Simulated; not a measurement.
How long does CCSD(T) take for C3H5BN2S?

C3H5BN2S (SMILES Bc1nccn1S) has 12 atoms, and is taken here as neutral and with spin multiplicity 1. A run at the CCSD(T)/def2-SVP level (127 basis functions) took 20 s, on 2 threads of an Intel Xeon Platinum 8488C (Sapphire Rapids).

Neighbour distances include: N–S 1.73 Å, C–N 1.34 to 1.41 Å, C–C 1.39 Å, B–C 1.53 Å. Single points, run with an electronic-structure code. Each run used 2 threads of an Intel Xeon Platinum 8488C (Sapphire Rapids).

Method   Basis                       Energy (hartree)  Correlation energy (hartree)  Wall time  Notes
MP2      def2-TZVPP (298 functions)  −648.83222        −1.15049                      11 s       11 frozen orbitals
CCSD(T)  def2-SVP (127 functions)    −648.27802        −1.01488                      20 s       11 frozen orbitals

No ratio is drawn from the two times, since the runs differ in settings.

Another geometry was used too. Neighbour distances include: N–S 1.71 Å, C–N 1.33 to 1.39 Å, C–C 1.38 Å, B–C 1.52 Å. Single point, computed with an electronic-structure code. Settings: def2-SVP (127 functions); no search from other starts. r²SCAN-D4 took 1.8 s on 2 threads of an Intel Xeon Platinum 8488C (Sapphire Rapids). Result: energy −649.34210 hartree, HOMO–LUMO gap 3.42 eV.

The CCSD(T)/def2-SVP run was launched with:
    dft run input.yaml --threads 2 --pin off --max-ram 5220MiB --events-out events.jsonl --progress --plain --runs-dir runs

Times are wall-clock times, each measured once on a shared host, where other jobs can slow it. The times of the program are those of a development build of December 2026. Unless noted, its times include a search for a lower state from other starts. The results hold for the settings shown, and need not be converged.
